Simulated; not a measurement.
BeAlBSiH4: results and run times by method

BeAlBSiH4 has 8 atoms, and is taken here as neutral and with spin multiplicity 1. A run at the CCSD(T)/def2-TZVP level (148 basis functions) needed 20 s, on 1 thread of an Arm Neoverse V2. Every run below took under a minute.

Neighbour distances include: Al–Si 2.53 Å, B–Si 1.93 Å, Al–B 1.95 Å, Be–Al 2.56 Å. Single points, run with an electronic-structure code. Each one ran with 1 thread of an Arm Neoverse V2.

Method   Basis                       Energy (hartree)  Correlation energy (hartree)  HOMO–LUMO gap (eV)  Dipole (D)  Wall time  Notes
PBE0     def2-TZVPD (181 functions)  −573.57922        –                             4.44                0.97        7.8 s      also forces
CCSD(T)  def2-TZVP (148 functions)   −572.87703        −0.44383                      –                   –           20 s       11 frozen orbitals

No cost ratio is given, since the runs differ in settings.

The CCSD(T)/def2-TZVP run was launched with:
    dft run input.yaml --threads 1 --pin off --max-ram 2610MiB --events-out events.jsonl --progress --plain --runs-dir runs

Each time is the wall time of a single run on a host shared with other jobs, which makes it rough. The program was a development build of December 2026, and later builds may differ in speed. Unless noted, its times include a search for a lower state from other starts. The results hold for the settings shown, and need not be converged.
